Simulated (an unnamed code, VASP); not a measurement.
# Timings for Ga3AlSb4: PBE, HSE06 and more

The system is a crystal of composition Ga3AlSb4. A run at the HSE06 level (8 atoms, 4×4×2 k mesh) finished in 2.9 min in the unnamed code, on 4 threads of an Arm Neoverse V1.

Cell: 8 atoms, space group P-4m2, edges of 4.351, 4.351 and 12.255 Å, angles of 90°, 29.00 Å³ per atom. Single points with forces, stress and bands on a path, computed with the unnamed code. Settings: no spin polarisation. Each run used 4 threads of an Arm Neoverse V1.
- PBE (plane waves to 420 eV with PAW; 6×6×2 mesh): 23 s; gap 0.28 eV, pressure 1.7 GPa, largest force 0.060 eV/Å
- r²SCAN (plane waves to 500 eV with PAW; 6×6×2 mesh): 18 s; gap 0.69 eV, pressure 0.0 GPa, largest force 0.002 eV/Å
- HSE06 (plane waves to 420 eV with PAW; 4×4×2 mesh): 2.9 min; gap 1.02 eV, pressure 0.1 GPa, largest force 0.036 eV/Å
- PBE0 (plane waves to 420 eV with PAW; 4×4×2 mesh): 3.2 min; gap 1.59 eV, pressure 0.0 GPa, largest force 0.026 eV/Å

No ratio to PBE is drawn for r²SCAN, HSE06 or PBE0, since the runs differ in settings.

Starting cell: 8 atoms, space group P-4m2, edges of 4.404, 4.404 and 12.390 Å, angles of 90°, 30.04 Å³ per atom. Relaxation of cell and atoms, computed with VASP 6.6.1. Settings: plane waves to 550 eV with PAW (Al, Ga_d, Sb); a 6×6×2 k mesh; no spin polarisation; r²SCAN. Result: relaxed volume 29.05 Å³/atom, gap 0.67 eV.

The HSE06 run was launched with `dft run input.yaml --threads 4 --pin off --max-ram 6451MiB --backend cpu --events-out ev --progress --plain --runs-dir out`.

Each time is the wall time of a single run on a host shared with other jobs, which makes it rough. The times of the unnamed code are those of a development build of December 2026. Gaps are read on the k mesh, which can miss the band edges. Results belong to these settings; their convergence is not shown here.
